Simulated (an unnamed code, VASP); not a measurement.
The cost of calculations on CaMoTe4

The system is a crystal of composition CaMoTe4. A relaxation of cell and atoms at the r²SCAN+rVV10 level (6 atoms, 4×4×6 k mesh) finished in 69 min in VASP, with 1 MPI rank on an Intel Xeon.

Starting cell: 6 atoms, space group Cmmm, edges of 6.083, 6.083 and 4.644 Å, angles of 90°, 90° and 96.5°, 28.46 Å³ per atom. Relaxation of cell and atoms, computed with VASP 6.6.1. Settings: plane waves to 550 eV with PAW (Ca_sv, Mo_sv, Te); a 4×4×6 k mesh; no spin polarisation. r²SCAN+rVV10 took 69 min with 1 MPI rank on an Intel Xeon. Result: relaxed volume 29.46 Å³/atom, no gap.

The time of r²SCAN+rVV10 includes a first relaxation with PBE, which took 23 min.

Starting cell: 6 atoms, space group P1, edges of 6.048, 6.057 and 4.711 Å, angles of 89.8°, 89.6° and 96°, 28.61 Å³ per atom. Relaxation of cell and atoms, run with the unnamed code. Settings: plane waves to 420 eV with PAW; a 4×4×4 k mesh; no spin polarisation; PBEsol. Result: relaxed volume 26.85 Å³/atom, no gap.

Each step of the r²SCAN+rVV10 run was launched with:
    mpirun -np 1 vasp_std > vasp.out

Times are wall-clock times, each measured once on a host shared with other jobs, which makes it rough. The results hold for the settings shown, and need not be converged.
